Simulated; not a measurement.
# ZrPH3ClF3: results and run times by method

ZrPH3ClF3 has 9 atoms, and is taken here as neutral and with spin multiplicity 1. A geometry optimisation at the B3LYP-D4/def2-SVP level (124 basis functions) took 35 s, on 4 threads of an Arm Neoverse V1. Every run below took under five minutes.

Neighbour distances at the start: Zr–P 2.59 Å, Zr–F 1.90 Å, Cl–H 1.34 Å, P–H 1.43 Å. No bond of normal length joins ZrPH2F3 and HCl, which come within 2.62 Å. Geometry optimisation, computed with an electronic-structure code. Settings: def2-SVP (124 functions); core potential. B3LYP-D4 took 35 s on 4 threads of an Arm Neoverse V1. Result: energy −1149.78634 hartree, dipole 1.70 D.

Neighbour distances at the start: Zr–P 2.60 Å, Zr–F 1.90 Å, Cl–H 1.32 Å, P–H 1.41 to 1.42 Å. No bond of normal length joins ZrPH2F3 and HCl, which come within 2.63 Å. Geometry optimisation, computed with an electronic-structure code. Settings: def2-SVP (124 functions); core potential. HF took 73 s on 2 threads of an Arm Neoverse V2. Result: energy −1146.60079 hartree, dipole 2.24 D.

The B3LYP-D4 run was launched with `dft run input.yaml --threads 4 --pin off --max-ram 5120MiB --backend cpu --events-out ev --progress --plain --runs-dir out`.

Each time is the wall time of a single run on a shared host, where other jobs can slow it. The program was a development build of December 2026, and later builds may differ in speed. Unless noted, its times include a search for a lower state from other starts. The results hold for the settings shown, and need not be converged.
